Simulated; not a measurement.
# Timings for CBO3: HF and r²SCAN

CBO3 (SMILES [O]B1OC1=O) has 5 atoms, and is taken here as neutral and with spin multiplicity 2. A run at the r²SCAN-D4/def2-SVP level (70 basis functions) finished in 2.3 s, on 1 thread of an Arm Neoverse V2. Every run below took under ten seconds.

Neighbour distances: C–O 1.18 to 1.29 Å, B–O 1.21 to 1.44 Å, B–C 1.64 Å. Single points, computed with an electronic-structure code. Settings: unrestricted. Each one ran with 1 thread of an Arm Neoverse V2.

| Method | Basis | Energy (hartree) | Wall time | Notes |
| --- | --- | --- | --- | --- |
| r²SCAN-D4 | def2-SVP (70 functions) | −288.26085 | 2.3 s | no search from other starts |
| HF | STO-3G (25 functions) | −283.26760 | 0.28 s |  |

No cost ratio is given, since the runs differ in settings.

The r²SCAN-D4/def2-SVP run was launched with `dft run input.yaml --threads 1 --pin off --max-ram 2610MiB --events-out events.jsonl --progress --plain --runs-dir runs`.

Times are wall-clock times, each measured once on a shared host, where other jobs can slow it. The program was a development build of December 2026, and later builds may differ in speed. Unless noted, its times include a search for a lower state from other starts. The results hold for the settings shown, and need not be converged.
